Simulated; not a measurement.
# Li8H8 at 3 levels of theory: results, times and hardware

Li8H8 has 16 atoms, and is taken here as neutral and with spin multiplicity 3, which need not be its ground state. A run at the PBE0-D4/def2-TZVPD level (208 basis functions) needed 13 s, on 4 threads of an Arm Neoverse V1.

Neighbour distances: Li–Li 2.48 to 3.20 Å, Li–H 1.77 to 1.98 Å. Single points, computed with an electronic-structure code. Settings: def2-TZVPD (208 functions); unrestricted; no search from other starts. Each one ran with 4 threads of an Arm Neoverse V1.

| Method | Energy (hartree) | Wall time | Notes |
| --- | --- | --- | --- |
| PBE-D4 | −64.76984 | 8.0 s | started from an earlier run |
| r²SCAN-D4 | −64.92171 | 15 s | started from an earlier run |
| PBE0-D4 | −64.80006 | 13 s |  |

No ratio to PBE-D4 is drawn for r²SCAN-D4 or PBE0-D4, because of different settings or a start from an earlier run.

The PBE0-D4 run was launched with `dft run in.yaml --threads 4 --pin off --events-out ev --progress --plain --max-ram 3916MiB`.

Each time is the wall time of a single run on a host shared with other jobs, which makes it rough. The program was a development build of December 2026, and later builds may differ in speed. The results hold for the settings shown, and need not be converged.
